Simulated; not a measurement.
# How long does HSE06 take for Sc3Ga5N8?

The system is a periodic cell of composition Sc3Ga5N8. A run at the HSE06 level (96 atoms, 1×1×1 k mesh) needed 50 s, on one NVIDIA GB300 GPU and 8 threads of an Arm Neoverse V2. Every run below took under a minute.

Cell: 96 atoms, space group P1, edges of 9.900, 11.531 and 10.382 Å, angles of 90°, 12.34 Å³ per atom. Single points with forces, populations and analysis of states, run with an electronic-structure code. Settings: a 1×1×1 k mesh; no spin polarisation. Hardware for each run: one NVIDIA GB300 GPU and 8 threads of an Arm Neoverse V2.
- r²SCAN (plane waves to 500 eV with PAW): 6.4 s; gap 2.98 eV, largest force 0.413 eV/Å
- HSE06 (plane waves to 420 eV with PAW): 50 s; gap 3.77 eV, largest force 0.377 eV/Å

No cost ratio is given, since the runs differ in settings.

Each time is the wall time of a single run on a shared host, where other jobs can slow it. Other jobs may have used the GPU too. The times of the program are those of a development build of December 2026. Gaps are read on the k mesh, which can miss the band edges. The results hold for the settings shown, and need not be converged.
